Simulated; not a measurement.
Timings for GaAlGeHO: HF and r²SCAN

GaAlGeHO has 5 atoms, and is taken here with a charge of −1 and with spin multiplicity 1. A run at the r²SCAN-D4/def2-SVPD level (131 basis functions) took 5.7 s, on 2 threads of an Arm Neoverse N1. Every run below took under ten seconds.

Neighbour distances include: Ga–Ge 2.35 Å, Al–Ge 2.92 Å, Ga–Al 2.65 Å, Ge–O 2.06 Å. No bond of normal length joins GaAlGeO and H, which come within 2.02 Å. Single points, run with an electronic-structure code. Each run used 2 threads of an Arm Neoverse N1.

Method     Basis                      Energy (hartree)  HOMO–LUMO gap (eV)  Wall time  Notes
r²SCAN-D4  def2-SVPD (131 functions)  −4319.44927       0.72                5.7 s      no search from other starts
HF         STO-3G (51 functions)      −4265.80388       –                   1.1 s

No cost ratio is given, since the runs differ in settings. The highest filled level lies above zero in at least one run, where the extra charge is then held only by the finite basis.

The r²SCAN-D4/def2-SVPD run was launched with:
    dft run input.yaml --threads 2 --pin off --max-ram 4350MiB --events-out events.jsonl --progress --plain --runs-dir runs

Each time is the wall time of a single run on a shared host, where other jobs can slow it. The times of the program are those of a development build of December 2026. Unless noted, its times include a search for a lower state from other starts. Results belong to these settings; their convergence is not shown here.
